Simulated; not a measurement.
# The cost of calculations on Li7Ge2

The system is a crystal of composition Li7Ge2. A run at the r²SCAN level (18 atoms, 5×5×8 k mesh) finished in 90 s, on 1 thread of an Intel Xeon 6975P-C (Granite Rapids).

Cell: 18 atoms, space group Cmmm, edges of 7.968, 7.968 and 4.458 Å, angles of 90°, 90° and 110.2°, 14.75 Å³ per atom. Single points with forces, stress, populations and field gradients, run with an electronic-structure code. Settings: a 5×5×8 k mesh; no spin polarisation. Each one ran with 1 thread of an Intel Xeon 6975P-C (Granite Rapids).

| Method | Basis | Gap (eV) | Pressure (GPa) | Largest force (eV/Å) | Wall time |
| --- | --- | --- | --- | --- | --- |
| PBE | PAW, 420 eV | none | 0.9 | 0.100 | 43 s |
| r²SCAN | PAW, 500 eV | none | 0.6 | 0.035 | 90 s |

No ratio is drawn from the two times, since the runs differ in settings.

The r²SCAN run was launched with `dft run input.yaml --threads 1 --pin off --max-ram 2560MiB --backend cpu --events-out ev --progress --plain --runs-dir out`.

Times are wall-clock times, each measured once on a shared host, where other jobs can slow it. The times of the program are those of a development build of December 2026. The results hold for the settings shown, and need not be converged.
